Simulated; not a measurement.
# How long does CCSDT(Q) take for BGeCl?

BGeCl has 3 atoms, and is taken here as neutral and with spin multiplicity 5, which need not be its ground state. A run at the CCSDT(Q)/cc-pVDZ level (59 basis functions) took 1.9 min, on 1 thread of an AMD EPYC. Every run below took under five minutes.

Neighbour distances: B–Ge 1.95 Å, B–Cl 1.69 Å. Single points, computed with an electronic-structure code. Settings: cc-pVDZ (59 functions); unrestricted. Hardware for each run: 1 thread of an AMD EPYC.

| Method | Energy (hartree) | Correlation energy (hartree) | Dipole (D) | Wall time | Notes |
| --- | --- | --- | --- | --- | --- |
| BLYP | −2561.87259 | – | – | 17 s |  |
| PBE | −2561.29416 | – | – | 18 s |  |
| r²SCAN | −2561.78489 | – | 1.15 | 15 s | also forces |
| HF | −2559.38802 | – | – | 3.3 s |  |
| B3LYP | −2561.88952 | – | – | 8.0 s |  |
| BHLYP | −2561.80106 | – | – | 9.5 s |  |
| ωB97M-V | −2561.68334 | – | 0.95 | 25 s | also forces |
| B2PLYP | −2561.23918 | – | – | 6.5 s | 20 frozen orbitals |
| RPA@PBE | −2559.77040 | −0.41739 | – | 22 s | 20 frozen orbitals |
| CCSD(T) | −2559.65696 | −0.26894 | – | 33 s | 20 frozen orbitals; no search from other starts; also forces |
| CCSDT(Q) | −2559.65876 | −0.27074 | – | 1.9 min | 20 frozen orbitals |

No ratio to PBE is drawn for the higher levels, because of different settings or searches for a lower state.

The CCSDT(Q) run was launched with `dft run in.yaml --threads 1 --pin off --events-out ev --progress --plain --max-ram 2393MiB`.

Times are wall-clock times, each measured once on a shared host, where other jobs can slow it. The program was a development build of December 2026, and later builds may differ in speed. Unless noted, its times include a search for a lower state from other starts. The results hold for the settings shown, and need not be converged.
